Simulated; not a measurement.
# How long does r²SCAN take for Li2TeS3?

The system is a crystal of composition Li2TeS3. A relaxation of cell and atoms at the r²SCAN+rVV10 level (6 atoms, 6×6×6 k mesh) finished in 68 s, on 2 threads of an Arm Neoverse V1. Every run below took under five minutes.

Starting cell: 6 atoms, space group Cmmm, edges of 6.563, 6.563 and 3.790 Å, angles of 90°, 90° and 132.1°, 20.17 Å³ per atom. Relaxation of cell and atoms, computed with an electronic-structure code. Settings: plane waves to 500 eV with PAW; a 6×6×6 k mesh; no spin polarisation. r²SCAN+rVV10 took 68 s on 2 threads of an Arm Neoverse V1. Result: relaxed volume 20.35 Å³/atom, no gap.

Starting cell: 6 atoms, space group Cmmm, edges of 6.522, 6.522 and 4.389 Å, angles of 90°, 90° and 129.4°, 24.04 Å³ per atom. Relaxation of cell and atoms, computed with an electronic-structure code. Settings: plane waves to 420 eV with PAW; a 4×4×6 k mesh; no spin polarisation. PBEsol took 24 s on 2 threads of an Arm Neoverse V1. Result: relaxed volume 20.17 Å³/atom, no gap.

The r²SCAN+rVV10 run was launched with `dft run input.yaml --threads 2 --pin off --max-ram 2211MiB --backend cpu --events-out ev --progress --plain --runs-dir out`.

Each time is the wall time of a single run on a host shared with other jobs, which makes it rough. The program was a development build of December 2026, and later builds may differ in speed. The results hold for the settings shown, and need not be converged.
